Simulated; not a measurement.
# KBrF4 at 2 levels of theory: results, times and hardware

The system is a crystal of composition KBrF4. A relaxation of cell and atoms at the r²SCAN+rVV10 level (6 atoms, 6×6×6 k mesh) took 2.3 min, on 2 threads of an Arm Neoverse V2.

Starting cell: 6 atoms, space group I-4m2, edges of 5.537 Å, angles of 108.2°, 108.2° and 112°, 21.74 Å³ per atom. Relaxation of cell and atoms, run with an electronic-structure code. Settings: plane waves to 500 eV with PAW; a 6×6×6 k mesh; no spin polarisation. r²SCAN+rVV10 took 2.3 min on 2 threads of an Arm Neoverse V2. Result: relaxed volume 20.08 Å³/atom, gap 4.14 eV.

Starting cell: 6 atoms, space group P1, edges of 5.548, 5.597 and 5.565 Å, angles of 108.2°, 108.7° and 111.9°, 22.06 Å³ per atom. Relaxation of cell and atoms, run with an electronic-structure code. Settings: plane waves to 420 eV with PAW; a 4×4×4 k mesh; no spin polarisation. PBEsol took 55 s on 2 threads of an Arm Neoverse V2. Result: relaxed volume 21.76 Å³/atom, gap 3.70 eV.

The r²SCAN+rVV10 run was launched with `dft run input.yaml --threads 2 --pin off --max-ram 2211MiB --backend cpu --events-out ev --progress --plain --runs-dir out`.

Each time is the wall time of a single run on a shared host, where other jobs can slow it. The times of the program are those of a development build of December 2026. Gaps are read on the k mesh, which can miss the band edges. The results hold for the settings shown, and need not be converged.
